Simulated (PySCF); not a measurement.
# C11H12Se at 2 levels of theory: results, times and hardware

C11H12Se (SMILES CCc1cccc2[se]c(C)cc12) has 24 atoms, and is taken here as neutral and with spin multiplicity 1. An NMR calculation at the PBE0/pcSseg-1 level (288 basis functions) finished in 41 s in PySCF, on 2 threads of an AMD EPYC 9B45 (Zen 5). Every run below took under a minute.

Neighbour distances: C–Se 1.88 Å, C–C 1.36 to 1.53 Å, C–H 1.09 to 1.10 Å. NMR calculations, computed with PySCF 2.14.0 (with in-house routines). Settings: pcSseg-1 (288 functions); density fitting. Each run used 2 threads of an AMD EPYC 9B45 (Zen 5).

| Method | Mean C shielding (ppm) | Mean H shielding (ppm) | HOMO–LUMO gap (eV) | Wall time | Notes |
| --- | --- | --- | --- | --- | --- |
| PBE0 | 76.8 | 27.35 | 5.28 | 41 s | also field gradients and fields on a grid |
| mPW1PW91 | 75.8 | 27.41 | 5.28 | 29 s |  |

No ratio is drawn from the two times, since the runs differ in settings.

Times are wall-clock times, each measured once on a shared host, where other jobs can slow it. The results hold for the settings shown, and need not be converged.
